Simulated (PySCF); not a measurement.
Timings for C6H14Ge: PBE and PBE0

C6H14Ge (SMILES C[CH]1CCC[CH2][GeH2]1) has 21 atoms, and is taken here as neutral and with spin multiplicity 1. An NMR calculation at the PBE0/pcSseg-1 level (213 basis functions) finished in 37 s in PySCF, on 1 thread of an Arm Neoverse V1. Every run below took under a minute.

Neighbour distances: Ge–C 1.96 to 1.97 Å, C–C 1.52 to 1.53 Å, Ge–H 1.54 to 1.55 Å, C–H 1.10 to 1.11 Å. NMR calculations, computed with PySCF 2.14.0 (with in-house routines). Settings: pcSseg-1 (213 functions); density fitting. Each run used 1 thread of an Arm Neoverse V1.

Method  Mean C shielding (ppm)  Mean H shielding (ppm)  HOMO–LUMO gap (eV)  Wall time  Notes
PBE     151.8                   29.51                   6.63                54 s
PBE0    159.1                   29.65                   8.65                37 s       continuum solvent, methanol

No cost ratio is given, since the runs differ in settings.

Each time is the wall time of a single run on a host shared with other jobs, which makes it rough. The results hold for the settings shown, and need not be converged.
